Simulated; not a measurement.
# The cost of calculations on CH5SSi

CH5SSi (SMILES [SiH2]CS) has 8 atoms, and is taken here as neutral and with spin multiplicity 2. A geometry optimisation at the PBE0/def2-SVP level (75 basis functions) took 16 s, on 2 threads of an Arm Neoverse V1.

Neighbour distances at the start include: C–S 1.83 Å, Si–C 1.90 Å, S–H 1.33 Å, Si–H 1.46 Å. Geometry optimisations, run with an electronic-structure code. Settings: unrestricted.
- PBE (6-31G*, 63 functions): 26 s on 1 thread of an Intel Xeon Platinum 8259CL (Cascade Lake); energy −728.31281 hartree, dipole 1.32 D
- PBE0 (def2-SVP, 75 functions): 16 s on 2 threads of an Arm Neoverse V1; energy −728.17911 hartree, dipole 1.12 D

No cost ratio is given, since the runs differ in hardware and settings.

Neighbour distances include: C–S 1.83 Å, Si–C 1.90 Å, S–H 1.33 Å, Si–H 1.46 Å. Single point, computed with an electronic-structure code. Settings: def2-SVP (75 functions); unrestricted; no search from other starts. r²SCAN-D4 took 1.4 s on 1 thread of an AMD EPYC 9R45 (Zen 5). Result: energy −728.41145 hartree.

The PBE0/def2-SVP run was launched with `dft run input.yaml --threads 2 --pin off --max-ram 3072MiB --backend cpu --events-out ev --progress --plain --runs-dir out`.

Each time is the wall time of a single run on a host shared with other jobs, which makes it rough. The times of the program are those of a development build of December 2026. Unless noted, its times include a search for a lower state from other starts. Results belong to these settings; their convergence is not shown here.
